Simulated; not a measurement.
The cost of calculations on SrZn31S32

The system is a supercell of composition SrZn31S32 with a charge of −1 per cell. A run at the HSE06 level (64 atoms, 1×1×1 shifted k mesh) finished in 74 s, on one NVIDIA GB300 GPU and 8 threads of an Arm Neoverse V2. Every run below took under five minutes.

Cell: 64 atoms, edges of 10.713 Å, angles of 90°, 19.21 Å³ per atom. Single point with forces, populations and analysis of states, computed with an electronic-structure code. Settings: plane waves to 420 eV with PAW; a 1×1×1 shifted k mesh; spin-polarised; symmetry off. HSE06 took 74 s on one NVIDIA GB300 GPU and 8 threads of an Arm Neoverse V2. Result: largest force 0.105 eV/Å.

At one k point in this cell, the results of HSE06 may be off.

Starting cell: 64 atoms, edges of 10.713 Å, angles of 90°, 19.21 Å³ per atom. Its atoms' positions may differ from those above. Relaxation of the atoms, run with an electronic-structure code. Further output: populations. Settings: plane waves to 420 eV with PAW; a 1×1×1 shifted k mesh; spin-polarised; symmetry off. PBEsol took 10 s on one NVIDIA GB300 GPU and 8 threads of an Arm Neoverse V2. Result: gap 0.03 eV, net moment 0.56 μB.

The HSE06 run was launched with:
    dft run in.yaml --threads 8 --pin off --max-ram 118750MiB --runs-dir r --events-out ev --progress --plain --backend cuda --devices 0,

Times are wall-clock times, each measured once on a host shared with other jobs, which makes it rough. Other jobs may have used the GPU too. The program was a development build of December 2026, and later builds may differ in speed. With spin, its times can include a search for a lower state. Gaps lie between the cell's highest filled and lowest empty level on the k mesh. The results hold for the settings shown, and need not be converged.
